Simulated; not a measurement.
# The cost of calculations on C3H9F4NZr

C3H9F4NZr has 18 atoms, and is taken here as neutral and with spin multiplicity 1. A run at the CCSD(T)/def2-TZVPP level needed 28 s, on one NVIDIA H100 GPU and 4 threads of an AMD EPYC 7R13 (Zen 3). Every run below took under a minute.

Neighbour distances: Zr–F 1.92 Å, Zr–N 2.45 Å, C–N 1.46 Å, C–H 1.10 to 1.11 Å. Single points, computed with an electronic-structure code. Settings: def2-TZVPP; core potential. Each run used one NVIDIA H100 GPU and 4 threads of an AMD EPYC 7R13 (Zen 3).

| Method | Energy (hartree) | Dipole (D) | Wall time | Notes |
| --- | --- | --- | --- | --- |
| PBE-D4 | −620.95316 | 5.02 | 2.1 s | also forces |
| r²SCAN-D4 | −621.30485 | 5.14 | 2.4 s | also forces |
| B3LYP-D4 | −621.58906 | 5.22 | 2.7 s | also forces |
| PBE0-D4 | −620.94133 | 5.25 | 3.1 s | also forces |
| ωB97M-V | −621.27052 | 5.24 | 3.6 s | also forces |
| B2PLYP | −621.09085 | – | 4.2 s |  |
| MP2 | −620.30984 | – | 2.1 s |  |
| CCSD(T) | −620.41906 | – | 28 s |  |

No ratio to PBE-D4 is drawn for the higher levels, because of different settings or a GPU on a shared host.

Times are wall-clock times, each measured once on a host shared with other jobs, which makes it rough. Other jobs may have used the GPU too. The times of the program are those of a development build of December 2026. Unless noted, its times include a search for a lower state from other starts. Results belong to these settings; their convergence is not shown here.
